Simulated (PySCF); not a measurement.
How long does PBE0 take for C19H23O2P?

C19H23O2P (SMILES CC(C)C(=O)C(C)CP(=O)(c1ccccc1)c1ccccc1) has 45 atoms, and is taken here as neutral and with spin multiplicity 1. An NMR calculation at the PBE0/pcSseg-2 level (1121 basis functions) finished in 4.2 min in PySCF, on 4 threads of an Arm Neoverse V1. Every run below took under five minutes.

Neighbour distances include: P–O 1.51 Å, C–P 1.82 to 1.83 Å, C–O 1.21 Å, C–C 1.39 to 1.53 Å. NMR calculations, computed with PySCF 2.14.0 (with in-house routines). Settings: pcSseg-2 (1121 functions); density fitting. Hardware for each run: 4 threads of an Arm Neoverse V1.

Method  Mean C shielding (ppm)  Mean H shielding (ppm)  HOMO–LUMO gap (eV)  Wall time
KT3     79.1                    27.30                   3.76                1.7 min
PBE0    73.4                    27.08                   5.93                4.2 min

No cost ratio is given, since the runs differ in settings.

Times are wall-clock times, each measured once on a host shared with other jobs, which makes it rough. The results hold for the settings shown, and need not be converged.
